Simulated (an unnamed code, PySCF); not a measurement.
C2H10AlN at 6 levels of theory: results, times and hardware

C2H10AlN (SMILES C[CH2][AlH2-][NH3+]) has 14 atoms, and is taken here as neutral and with spin multiplicity 1. A run at the MP2/def2-TZVPP level (275 basis functions) finished in 12 s in the unnamed code, on 2 threads of an Intel Xeon at 2.5 GHz (Skylake/Cascade Lake).

Neighbour distances include: Al–N 2.09 Å, Al–C 1.99 Å, C–C 1.54 Å, Al–H 1.60 Å. Single points, run with the unnamed code. Each run used 2 threads of an Intel Xeon at 2.5 GHz (Skylake/Cascade Lake).

Method   Basis                       Energy (hartree)  Correlation energy (hartree)  HOMO–LUMO gap (eV)  Dipole (D)  Wall time  Notes
PBE0     def2-TZVPD (244 functions)  −379.20474        –                             5.99                5.29        15 s       also forces
MP2      def2-TZVPP (275 functions)  −378.69140        −0.68459                      –                   –           12 s       8 frozen orbitals
CCSD(T)  def2-SVP (110 functions)    −378.40306        −0.63302                      –                   –           13 s       8 frozen orbitals

No ratio to PBE0/def2-TZVPD is drawn for MP2/def2-TZVPP or CCSD(T)/def2-SVP, since the runs differ in settings.

Another geometry was used too. Neighbour distances include: Al–N 2.08 Å, Al–C 1.99 Å, C–C 1.53 Å, Al–H 1.61 Å. NMR calculations, run with PySCF 2.14.0 (with in-house routines). Settings: pcSseg-2 (291 functions); density fitting. Each one ran with 1 thread of an Arm Neoverse V2.

Method  Mean C shielding (ppm)  Mean H shielding (ppm)  HOMO–LUMO gap (eV)
PBE     171.2                   29.46                   4.14
B3LYP   170.9                   29.71                   5.61

Another geometry was used too. Neighbour distances include: Al–N 2.07 Å, Al–C 2.01 Å, C–C 1.54 Å, Al–H 1.57 Å. Single point, run with the unnamed code. Settings: def2-SVP (110 functions); no search from other starts. r²SCAN-D4 took 3.6 s on 2 threads of an Intel Xeon at 2.5 GHz (Skylake/Cascade Lake). Result: energy −379.13481 hartree.

The MP2/def2-TZVPP run was launched with:
    dft run input.yaml --threads 2 --pin off --max-ram 4350MiB --events-out events.jsonl --progress --plain --runs-dir runs

Times are wall-clock times, each measured once on a host shared with other jobs, which makes it rough. The unnamed code was a development build of December 2026, and later builds may differ in speed. Unless noted, its times include a search for a lower state from other starts. The results hold for the settings shown, and need not be converged.
